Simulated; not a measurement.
# C2H6INSi at 8 levels of theory: results, times and hardware

C2H6INSi (SMILES N=C([SiH3])CI) has 11 atoms, and is taken here as neutral and with spin multiplicity 1. A run at the CCSD(T)/def2-TZVPP level (269 basis functions) finished in 6.9 min, on 4 threads of an Arm Neoverse V1. Every run below took under ten minutes.

Neighbour distances include: C–I 2.15 Å, Si–C 1.91 Å, C–N 1.27 Å, C–C 1.49 Å. Single points, run with an electronic-structure code. Settings: core potential. Each run used 4 threads of an Arm Neoverse V1.

| Method | Basis | Energy (hartree) | Correlation energy (hartree) | HOMO–LUMO gap (eV) | Dipole (D) | Wall time | Notes |
| --- | --- | --- | --- | --- | --- | --- | --- |
| PBE-D4 | def2-TZVPP (269 functions) | −721.48014 | – | 3.47 | 1.84 | 3.6 s | also forces |
| r²SCAN-D4 | def2-TZVPP (269 functions) | −721.81782 | – | 3.91 | 1.88 | 6.5 s | also forces |
| PBE0-D4 | def2-TZVPP (269 functions) | −721.54349 | – | 5.74 | – | 4.6 s |  |
| ωB97M-V | def2-TZVPP (269 functions) | −721.70493 | – | 10.00 | 1.90 | 18 s | also forces |
| ωB97X-V | def2-TZVPP (269 functions) | −721.70873 | – | 10.23 | – | 12 s |  |
| B2PLYP | def2-TZVPP (269 functions) | −721.40220 | – | – | – | 9.5 s | 12 frozen orbitals |
| MP2 | def2-QZVPP (503 functions) | −720.69356 | −1.37395 | – | – | 30 s | 12 frozen orbitals |
| CCSD(T) | def2-TZVPP (269 functions) | −720.51271 | −1.20943 | – | – | 6.9 min | 12 frozen orbitals |

With matching settings and hardware, r²SCAN-D4/def2-TZVPP took about 1.8 times as long as PBE-D4/def2-TZVPP, and ωB97M-V/def2-TZVPP about 5.1 times. No ratio to PBE-D4/def2-TZVPP is drawn for the other higher levels, since the runs differ in settings.

The CCSD(T)/def2-TZVPP run was launched with `dft run in.yaml --threads 4 --pin off --events-out ev --progress --plain --max-ram 10444MiB`.

Times are wall-clock times, each measured once on a shared host, where other jobs can slow it. The program was a development build of December 2026, and later builds may differ in speed. Unless noted, its times include a search for a lower state from other starts. Results belong to these settings; their convergence is not shown here.
